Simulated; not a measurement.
# The cost of calculations on Li2N

Li2N has 3 atoms, and is taken here as neutral and with spin multiplicity 2. A run at the CCSD(T)/def2-TZVPP level (69 basis functions) needed 1.2 s, on 4 threads of an Arm Neoverse V2, building on an earlier run.

Neighbour distances: Li–N 1.75 Å. Single points, run with an electronic-structure code. Settings: unrestricted. Each run used 4 threads of an Arm Neoverse V2.

| Method | Basis | Energy (hartree) | Correlation energy (hartree) | Dipole (D) | Wall time | Notes |
| --- | --- | --- | --- | --- | --- | --- |
| LDA | def2-TZVP (59 functions) | −69.00011 | – | – | 0.80 s | no search from other starts; started from an earlier run |
| PBE-D4 | def2-TZVP (59 functions) | −69.61430 | – | – | 1.1 s | no search from other starts; started from an earlier run |
| B97M-V | def2-TZVP (59 functions) | −69.76299 | – | – | 13 s | no search from other starts; started from an earlier run |
| r²SCAN-D4 | def2-TZVP (59 functions) | −69.68237 | – | – | 5.5 s | no search from other starts; started from an earlier run |
| HF | 6-31G (27 functions) | −69.25789 | – | – | 0.10 s | no search from other starts |
| B3LYP-D4 | 6-31G (27 functions) | −69.70869 | – | – | 0.80 s | no search from other starts |
| PBE0-D4 | def2-TZVP (59 functions) | −69.61777 | – | 0.03 | 15 s | started from an earlier run; also forces |
| r²SCAN0-D4 | def2-TZVP (59 functions) | −69.67070 | – | – | 3.7 s | no search from other starts; started from an earlier run |
| B2PLYP | def2-TZVP (59 functions) | −69.67228 | – | – | 3.4 s | 1 frozen orbital; no search from other starts; started from an earlier run |
| MP2 | def2-TZVP (59 functions) | −69.54477 | −0.25374 | – | 0.35 s | 1 frozen orbital; no search from other starts; started from an earlier run |
| RPA@PBE | def2-TZVP (59 functions) | −69.73541 | −0.46292 | – | 3.0 s | 1 frozen orbital; no search from other starts; started from an earlier run |
| CCSD(T) | def2-TZVPP (69 functions) | −69.58178 | −0.28972 | – | 1.2 s | 1 frozen orbital; no search from other starts; started from an earlier run |

No ratio to PBE-D4/def2-TZVP is drawn for the higher levels, because of different settings or a start from an earlier run. ⟨S²⟩ of the unrestricted determinant reaches 1.09, against 0.75 for a pure spin state.

The CCSD(T)/def2-TZVPP run was launched with `dft run in.yaml --threads 4 --pin off --events-out ev --progress --plain --max-ram 3916MiB`.

Each time is the wall time of a single run on a shared host, where other jobs can slow it. The times of the program are those of a development build of December 2026. Unless noted, its times include a search for a lower state from other starts. Results belong to these settings; their convergence is not shown here.
